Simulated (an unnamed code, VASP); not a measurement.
# The cost of calculations on CsLuF4

The system is a crystal of composition CsLuF4. A relaxation of cell and atoms at the r²SCAN+rVV10 level (6 atoms, 6×6×6 k mesh) needed 62 s in the unnamed code, on 2 threads of an Intel Xeon 6975P-C (Granite Rapids).

Starting cell: 6 atoms, space group I222, edges of 5.842 Å, angles of 97.1°, 116.7° and 115.3°, 24.71 Å³ per atom. Relaxation of cell and atoms, computed with the unnamed code. Settings: plane waves to 500 eV with PAW; a 6×6×6 k mesh; no spin polarisation. r²SCAN+rVV10 took 62 s on 2 threads of an Intel Xeon 6975P-C (Granite Rapids). Result: relaxed volume 23.72 Å³/atom, gap 6.32 eV.

The cell is the same as at the start above. Single point with forces and stress, computed with VASP 6.6.1. Settings: plane waves to 600 eV with PAW (Cs_sv, F, Lu); a 6×6×6 k mesh; no spin polarisation; PBEsol. Result: gap 5.83 eV, pressure 0.3 GPa, largest force 0.164 eV/Å.

The r²SCAN+rVV10 run was launched with `dft run input.yaml --threads 2 --pin off --max-ram 2211MiB --backend cpu --events-out ev --progress --plain --runs-dir out`.

Times are wall-clock times, each measured once on a shared host, where other jobs can slow it. The unnamed code was a development build of December 2026, and later builds may differ in speed. Gaps are read on the k mesh, which can miss the band edges. Results belong to these settings; their convergence is not shown here.
